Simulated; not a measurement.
# Si2H2SCl3F: results and run times by method

Si2H2SCl3F (SMILES F[Si](Cl)(Cl)S[SiH2]Cl) has 9 atoms, and is taken here as neutral and with spin multiplicity 1. A run at the CCSD(T)/def2-TZVPP level (311 basis functions) needed 6.5 s, on one NVIDIA H100 GPU and 2 threads of an AMD EPYC 7R13 (Zen 3). Every run below took under a minute.

Neighbour distances: Si–Cl 2.02 to 2.04 Å, Si–S 2.10 to 2.14 Å, Si–F 1.58 Å, Si–H 1.48 Å. Single points, computed with an electronic-structure code. Hardware for each run: one NVIDIA H100 GPU and 2 threads of an AMD EPYC 7R13 (Zen 3).

| Method | Basis | Energy (hartree) | Correlation energy (hartree) | HOMO–LUMO gap (eV) | Dipole (D) | Wall time | Notes |
| --- | --- | --- | --- | --- | --- | --- | --- |
| PBE-D4 | def2-TZVPP (311 functions) | −2458.12058 | – | 5.77 | 0.89 | 9.0 s | also forces |
| r²SCAN-D4 | def2-TZVPP (311 functions) | −2459.03611 | – | 6.44 | 0.95 | 8.0 s | also forces |
| PBE0-D4 | def2-TZVPP (311 functions) | −2458.32035 | – | 7.99 | – | 9.0 s |  |
| ωB97M-V | def2-TZVPP (311 functions) | −2459.09509 | – | 12.06 | 0.96 | 10 s | also forces |
| ωB97X-V | def2-TZVPP (311 functions) | −2458.84740 | – | 12.52 | – | 10 s |  |
| B2PLYP | def2-TZVPP (311 functions) | −2458.42875 | – | – | – | 5.5 s | 31 frozen orbitals |
| MP2 | def2-QZVPP (537 functions) | −2456.32507 | −1.33875 | – | – | 7.0 s | 31 frozen orbitals |
| CCSD(T) | def2-TZVPP (311 functions) | −2456.25860 | −1.34451 | – | – | 6.5 s | 31 frozen orbitals |

No ratio to PBE-D4/def2-TZVPP is drawn for the higher levels, because of different settings or a GPU on a shared host.

The CCSD(T)/def2-TZVPP run was launched with `dft run in.yaml --threads 2 --pin off --events-out ev --progress --plain --max-ram 32768MiB --backend cuda --devices 0, --max-vram 18GiB`.

Times are wall-clock times, each measured once on a host shared with other jobs, which makes it rough. Other jobs may have used the GPU too. The program was a development build of December 2026, and later builds may differ in speed. Unless noted, its times include a search for a lower state from other starts. Results belong to these settings; their convergence is not shown here.
